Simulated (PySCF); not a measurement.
# How long does PBE0 take for C6H4S3?

C6H4S3 (SMILES Sc1cc2sccc2s1) has 13 atoms, and is taken here as neutral and with spin multiplicity 1. An NMR calculation at the PBE0/pcSseg-1 level (194 basis functions) needed 46 s in PySCF, on 1 thread of an Arm Neoverse N1. Every run below took under a minute.

Neighbour distances: C–S 1.73 to 1.75 Å, C–C 1.36 to 1.41 Å, S–H 1.33 Å, C–H 1.07 Å. NMR calculations with field gradients, computed with PySCF 2.14.0 (with in-house routines). Settings: density fitting. Hardware for each run: 1 thread of an Arm Neoverse N1.

| Method | Basis | Mean C shielding (ppm) | Mean H shielding (ppm) | HOMO–LUMO gap (eV) | Wall time | Notes |
| --- | --- | --- | --- | --- | --- | --- |
| PBE0 | pcSseg-1 (194 functions) | 52.1 | 25.43 | 5.01 | 46 s |  |
| X3LYP | def2-SVP (158 functions) | 64.5 | 26.20 | 4.82 | 36 s | also a triplet excitation |

No cost ratio is given, since the runs differ in settings.

Times are wall-clock times, each measured once on a host shared with other jobs, which makes it rough. The results hold for the settings shown, and need not be converged.
